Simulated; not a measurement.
# How long does r²SCAN take for GaBSiNH6?

GaBSiNH6 (SMILES B[NH][Ga+][SiH3]) has 10 atoms, and is taken here with a charge of +1 and with spin multiplicity 1. A run at the r²SCAN-D4/def2-SVP level (108 basis functions) finished in 2.3 s, on 2 threads of an Arm Neoverse V2. Every run below took under ten seconds.

Neighbour distances include: Ga–Si 2.59 Å, Ga–N 1.89 Å, B–N 1.41 Å, Si–H 1.47 Å. Single points, run with an electronic-structure code. Each one ran with 2 threads of an Arm Neoverse V2.

| Method | Basis | Energy (hartree) | HOMO–LUMO gap (eV) | Wall time | Notes |
| --- | --- | --- | --- | --- | --- |
| r²SCAN-D4 | def2-SVP (108 functions) | −2296.82820 | 4.06 | 2.3 s | no search from other starts |
| HF | STO-3G (43 functions) | −2267.96761 | – | 0.24 s |  |

No cost ratio is given, since the runs differ in settings.

The r²SCAN-D4/def2-SVP run was launched with `dft run input.yaml --threads 2 --pin off --max-ram 4350MiB --events-out events.jsonl --progress --plain --runs-dir runs`.

Each time is the wall time of a single run on a shared host, where other jobs can slow it. The program was a development build of December 2026, and later builds may differ in speed. Unless noted, its times include a search for a lower state from other starts. Results belong to these settings; their convergence is not shown here.
